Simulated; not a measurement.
The cost of calculations on CH2AlKSi

CH2AlKSi (SMILES [AlH2][C]#[Si][K]) has 6 atoms, and is taken here as neutral and with spin multiplicity 1. A run at the r²SCAN-D4/def2-SVP level (84 basis functions) took 0.96 s, on 2 threads of an Intel Xeon Platinum 8581C (Emerald Rapids). Every run below took under ten seconds.

Neighbour distances: K–Si 3.03 Å, Si–C 1.70 Å, Al–C 1.89 Å, Al–H 1.58 Å. Single points, run with an electronic-structure code. Each one ran with 2 threads of an Intel Xeon Platinum 8581C (Emerald Rapids).

Method     Basis                    Energy (hartree)  Wall time  Notes
r²SCAN-D4  def2-SVP (84 functions)  −1170.68272       0.96 s     no search from other starts
HF         STO-3G (38 functions)    −1156.05538       0.12 s

No cost ratio is given, since the runs differ in settings.

The r²SCAN-D4/def2-SVP run was launched with:
    dft run input.yaml --threads 2 --pin off --max-ram 4350MiB --events-out events.jsonl --progress --plain --runs-dir runs

Each time is the wall time of a single run on a shared host, where other jobs can slow it. The program was a development build of December 2026, and later builds may differ in speed. Unless noted, its times include a search for a lower state from other starts. Results belong to these settings; their convergence is not shown here.
